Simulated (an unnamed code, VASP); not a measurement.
# The cost of calculations on MoCo

The system is a crystal of composition MoCo. A relaxation of cell and atoms at the r²SCAN level (2 atoms, 20×20×20 k mesh) finished in 1.7 min in the unnamed code, on 1 thread of a virtual AMD Turin (Zen 5).

Starting cell: 2 atoms, space group Fm-3m, edges of 3.406 Å, angles of 60°, 13.97 Å³ per atom. Relaxation of cell and atoms, computed with the unnamed code. Further output: populations. Settings: plane waves to 500 eV with PAW; a 20×20×20 k mesh; spin-polarised. r²SCAN took 1.7 min on 1 thread of a virtual AMD Turin (Zen 5). Result: relaxed volume 14.00 Å³/atom, no gap, net moment 0.28 μB.

Another cell: 2 atoms, space group Fm-3m, edges of 3.433 Å, angles of 60°, 14.31 Å³ per atom. Single point with populations, computed with VASP 6.6.1. Settings: plane waves to 600 eV with PAW (Co, Mo_sv); a 6×6×6 k mesh; spin-polarised; PBE with 1 MPI rank on an Intel Xeon. Result: no gap, pressure −0.1 GPa.

The r²SCAN run was launched with `dft run input.yaml --threads 1 --pin off --max-ram 3072MiB --backend cpu --events-out ev --progress --plain --runs-dir out`.

Times are wall-clock times, each measured once on a host shared with other jobs, which makes it rough. The unnamed code was a development build of December 2026, and later builds may differ in speed. With spin, its times can include a search for a lower state. Some runs may not have reached the lowest state. Results belong to these settings; their convergence is not shown here.
